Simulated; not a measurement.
# Timings for C5H9FSi: r²SCAN, CCSD(T) and more

C5H9FSi (SMILES F[SiH2]C=C1CCC1) has 16 atoms, and is taken here as neutral and with spin multiplicity 1. A run at the CCSD(T)/def2-SVP level (147 basis functions) needed 29 s, on 4 threads of an Arm Neoverse V2. Every run below took under a minute.

Neighbour distances include: Si–F 1.64 Å, Si–C 1.85 Å, C–C 1.34 to 1.56 Å, Si–H 1.49 Å. Single points, computed with an electronic-structure code. Each one ran with 4 threads of an Arm Neoverse V2.

| Method | Basis | Energy (hartree) | Correlation energy (hartree) | Wall time | Notes |
| --- | --- | --- | --- | --- | --- |
| MP2 | def2-TZVPP (354 functions) | −584.29165 | −1.19363 | 14 s | 11 frozen orbitals |
| CCSD(T) | def2-SVP (147 functions) | −583.71193 | −1.05904 | 29 s | 11 frozen orbitals |

No cost ratio is given, since the runs differ in settings.

Another geometry was used too. Neighbour distances include: Si–F 1.61 Å, Si–C 1.87 Å, C–C 1.32 to 1.54 Å, Si–H 1.46 Å. Single point, run with an electronic-structure code. Settings: def2-SVP (147 functions); no search from other starts. r²SCAN-D4 took 1.8 s on 4 threads of an Arm Neoverse V2. Result: energy −584.78634 hartree.

The CCSD(T)/def2-SVP run was launched with `dft run input.yaml --threads 4 --pin off --max-ram 7830MiB --events-out events.jsonl --progress --plain --runs-dir runs`.

Each time is the wall time of a single run on a host shared with other jobs, which makes it rough. The program was a development build of December 2026, and later builds may differ in speed. Unless noted, its times include a search for a lower state from other starts. Results belong to these settings; their convergence is not shown here.
